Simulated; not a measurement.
# Cu3TlS2 at 2 levels of theory: results, times and hardware

The system is a crystal of composition Cu3TlS2. A relaxation of cell and atoms at the r²SCAN+rVV10 level (12 atoms, 6×6×4 k mesh) needed 4.9 min, on 4 threads of an Arm Neoverse V2.

Starting cell: 12 atoms, space group C2/m, edges of 7.374, 7.374 and 8.254 Å, angles of 110.4°, 110.4° and 29.5°, 17.21 Å³ per atom. Relaxation of cell and atoms, computed with an electronic-structure code. Settings: plane waves to 500 eV with PAW; a 6×6×4 k mesh; no spin polarisation. r²SCAN+rVV10 took 4.9 min on 4 threads of an Arm Neoverse V2. Result: relaxed volume 17.53 Å³/atom, gap 0.69 eV.

Starting cell: 12 atoms, space group C2/m, edges of 7.461, 7.461 and 8.395 Å, angles of 110.4°, 110.4° and 29.6°, 17.94 Å³ per atom. Relaxation of cell and atoms, computed with an electronic-structure code. Settings: plane waves to 420 eV with PAW; a 10×10×6 k mesh; no spin polarisation. PBE took 9.0 min on 4 threads of an Arm Neoverse V1. Result: relaxed volume 18.62 Å³/atom, gap 0.39 eV.

The r²SCAN+rVV10 run was launched with `dft run input.yaml --threads 4 --pin off --max-ram 4608MiB --backend cpu --events-out ev --progress --plain --runs-dir out`.

Each time is the wall time of a single run on a host shared with other jobs, which makes it rough. The program was a development build of December 2026, and later builds may differ in speed. Gaps are read on the k mesh, which can miss the band edges. Results belong to these settings; their convergence is not shown here.
